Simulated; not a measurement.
# What PBE and HSE06 cost for BeCd35S36

The system is a supercell of composition BeCd35S36 with a charge of −1 per cell. A run at the HSE06 level (72 atoms, 1×1×1 shifted k mesh) finished in 1.8 min, on one NVIDIA H100 GPU and 4 threads of an AMD EPYC 7R13 (Zen 3), building on an earlier run.

Cell: 72 atoms, edges of 12.492, 12.492 and 13.535 Å, angles of 90°, 90° and 120°, 25.40 Å³ per atom. Single points with forces, computed with an electronic-structure code. Settings: spin-polarised; total moment held. Each one ran with one NVIDIA H100 GPU and 4 threads of an AMD EPYC 7R13 (Zen 3).

| Method | Basis | k mesh | Gap (eV) | Largest force (eV/Å) | Net moment (μB) | Wall time | Notes |
| --- | --- | --- | --- | --- | --- | --- | --- |
| PBE | PAW (an earlier set), 420 eV | 2×2×2 shifted | none | 0.050 | 1.00 | 41 s | started from an earlier run; also populations, field gradients and analysis of states |
| r²SCAN | PAW (an earlier set), 500 eV | 1×1×1 shifted | 0.04 | 0.104 | 1.00 | 8.8 s |  |
| HSE06 | PAW (an earlier set), 420 eV | 1×1×1 shifted | – | 0.096 | – | 1.8 min | started from an earlier run; also populations, field gradients and analysis of states |

No ratio to PBE is drawn for r²SCAN or HSE06, since the runs differ in settings. At one k point in this cell, the results of HSE06 may be off.

Each time is the wall time of a single run on a shared host, where other jobs can slow it. Other jobs may have used the GPU too. The program was a development build of December 2026, and later builds may differ in speed. With spin, its times can include a search for a lower state. Gaps lie between the cell's highest filled and lowest empty level on the k mesh. Results belong to these settings; their convergence is not shown here.
